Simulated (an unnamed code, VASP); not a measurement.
What HSE06 cost for NaZnF3

The system is a crystal of composition NaZnF3. A run at the HSE06 level (20 atoms, 4×2×4 k mesh) took 2.5 min in the unnamed code, on 6 threads of an AMD EPYC 9R45 (Zen 5).

Cell: 20 atoms, space group Pnma, edges of 5.587, 7.722 and 5.364 Å, angles of 90°, 11.57 Å³ per atom. Single points with forces, stress, DOS, Bader charges, populations and fields on a grid, computed with the unnamed code. Settings: no spin polarisation. Hardware for each run: 6 threads of an AMD EPYC 9R45 (Zen 5).

Method  Basis                         k mesh  Gap (eV)  Pressure (GPa)  Largest force (eV/Å)  Wall time  Notes
r²SCAN  PAW (an earlier set), 500 eV  6×4×6   4.63      0.0             0.001                 41 s       also bands on a path
HSE06   PAW (an earlier set), 420 eV  4×2×4   6.38      1.9             0.032                 2.5 min    also bands on a path
PBE0    PAW (an earlier set), 420 eV  4×2×4   7.13      1.7             0.031                 74 s

No ratio to r²SCAN is drawn for HSE06 or PBE0, since the runs differ in settings.

Another cell: 20 atoms, space group Pnma, edges of 5.583, 7.702 and 5.351 Å, angles of 90°, 11.50 Å³ per atom. Single points with forces, stress and field gradients, run with VASP 6.6.1. Settings: plane waves to 520 eV with PAW (F, Na_pv, Zn); a 4×3×4 k mesh; no spin polarisation.

Method  Gap (eV)  Pressure (GPa)  Largest force (eV/Å)
PBE     3.88      5.9             0.107
r²SCAN  4.62      0.3             0.024

From PBE to r²SCAN the gap goes from 3.88 to 4.62 eV.

Starting cell: 20 atoms, space group Pnma, edges of 5.579, 7.765 and 5.409 Å, angles of 90°, 11.72 Å³ per atom. Relaxation of cell and atoms, computed with the unnamed code. Settings: plane waves to 500 eV with PAW (an earlier set); a 4×4×4 k mesh; no spin polarisation. r²SCAN took 37 s on 6 threads of an AMD EPYC 9R45 (Zen 5). Result: relaxed volume 11.57 Å³/atom, gap 4.63 eV.

The HSE06 run was launched with:
    dft run input.yaml --threads 6 --pin off --max-ram 14336MiB --backend cpu --events-out ev --progress --plain --runs-dir out

Times are wall-clock times, each measured once on a host shared with other jobs, which makes it rough. The unnamed code was a development build of December 2026, and later builds may differ in speed. Gaps are read on the k mesh, which can miss the band edges. Results belong to these settings; their convergence is not shown here.
